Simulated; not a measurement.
# The cost of calculations on MnSi96C96

The system is a supercell of composition MnSi96C96. A run at the HSE06 level (193 atoms, 1×1×1 shifted k mesh) needed 5.7 min, on one NVIDIA GB300 GPU and 8 threads of an Arm Neoverse V2. Every run below took under ten minutes.

Cell: 193 atoms, edges of 12.312, 15.994 and 10.076 Å, angles of 90°, 10.28 Å³ per atom. Single point with forces, populations and analysis of states, run with an electronic-structure code. Settings: plane waves to 420 eV with PAW; a 1×1×1 shifted k mesh; spin-polarised; symmetry off. HSE06 took 5.7 min on one NVIDIA GB300 GPU and 8 threads of an Arm Neoverse V2. Result: largest force 0.748 eV/Å.

At one k point in this cell, the results of HSE06 may be off. The forces show that the atoms are well away from equilibrium.

Starting cell: 193 atoms, edges of 12.312, 15.994 and 10.076 Å, angles of 90°, 10.28 Å³ per atom. Its atoms' positions may differ from those above. Relaxation of the atoms, computed with an electronic-structure code. Further output: populations. Settings: plane waves to 420 eV with PAW; a 1×1×1 shifted k mesh; spin-polarised; symmetry off. PBEsol took 38 s on one NVIDIA GB300 GPU and 8 threads of an Arm Neoverse V2. Result: gap 0.09 eV, net moment 1.00 μB.

The HSE06 run was launched with `dft run in.yaml --threads 8 --pin off --max-ram 118750MiB --runs-dir r --events-out ev --progress --plain --backend cuda --devices 0,`.

Each time is the wall time of a single run on a shared host, where other jobs can slow it. Other jobs may have used the GPU too. The program was a development build of December 2026, and later builds may differ in speed. With spin, its times can include a search for a lower state. Gaps lie between the cell's highest filled and lowest empty level on the k mesh. The results hold for the settings shown, and need not be converged.
